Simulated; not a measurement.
# What LDA and CCSD(T) cost for C2H4ClFSi

C2H4ClFSi (SMILES C=C[SiH](F)Cl) has 9 atoms, and is taken here as neutral and with spin multiplicity 1. A run at the CCSD(T)/def2-TZVPP level (233 basis functions) finished in 66 s, on 4 threads of an AMD EPYC 7B13 (Zen 3). Every run below took under five minutes.

Neighbour distances include: Si–Cl 2.04 Å, Si–F 1.59 Å, Si–C 1.84 Å, C–C 1.33 Å. Single points, run with an electronic-structure code. Hardware for each run: 4 threads of an AMD EPYC 7B13 (Zen 3).

| Method | Basis | Energy (hartree) | Correlation energy (hartree) | HOMO–LUMO gap (eV) | Dipole (D) | Wall time | Notes |
| --- | --- | --- | --- | --- | --- | --- | --- |
| LDA | def2-TZVPP (233 functions) | −924.33258 | – | 5.28 | – | 0.90 s |  |
| revPBE-D4 | def2-TZVPP (233 functions) | −928.16928 | – | 5.39 | – | 1.4 s |  |
| B97M-V | def2-TZVPP (233 functions) | −928.13056 | – | 5.87 | – | 4.9 s |  |
| r²SCAN-D4 | def2-TZVPP (233 functions) | −928.21224 | – | 5.82 | 2.30 | 3.1 s | also forces |
| HSE06-D4 | def2-TZVPP (233 functions) | −927.87099 | – | 6.75 | – | 2.5 s |  |
| PBE0-D4 | def2-TZVPP (233 functions) | −927.89434 | – | 7.54 | – | 2.2 s |  |
| r²SCAN0-D4 | def2-TZVPP (233 functions) | −928.18490 | – | 7.82 | – | 3.6 s |  |
| B2PLYP | def2-TZVPP (233 functions) | −927.98406 | – | – | – | 3.6 s | 13 frozen orbitals |
| MP2 | def2-QZVPP (431 functions) | −927.12675 | −0.94897 | – | – | 12 s | 13 frozen orbitals |
| RPA@PBE | def2-TZVPP (233 functions) | −927.50874 | −1.42075 | – | – | 3.1 s | 13 frozen orbitals |
| CCSD(T) | def2-TZVPP (233 functions) | −927.10089 | −0.95349 | – | – | 66 s | 13 frozen orbitals |

With matching settings and hardware, B2PLYP/def2-TZVPP took about 2.5 times as long as revPBE-D4/def2-TZVPP, RPA@PBE/def2-TZVPP about 2.2 times and CCSD(T)/def2-TZVPP about 47 times. No ratio to revPBE-D4/def2-TZVPP is drawn for r²SCAN-D4/def2-TZVPP or MP2/def2-QZVPP, since the runs differ in settings.

The CCSD(T)/def2-TZVPP run was launched with `dft run in.yaml --threads 4 --pin off --events-out ev --progress --plain --max-ram 10444MiB`.

Each time is the wall time of a single run on a shared host, where other jobs can slow it. The program was a development build of December 2026, and later builds may differ in speed. Unless noted, its times include a search for a lower state from other starts. Results belong to these settings; their convergence is not shown here.
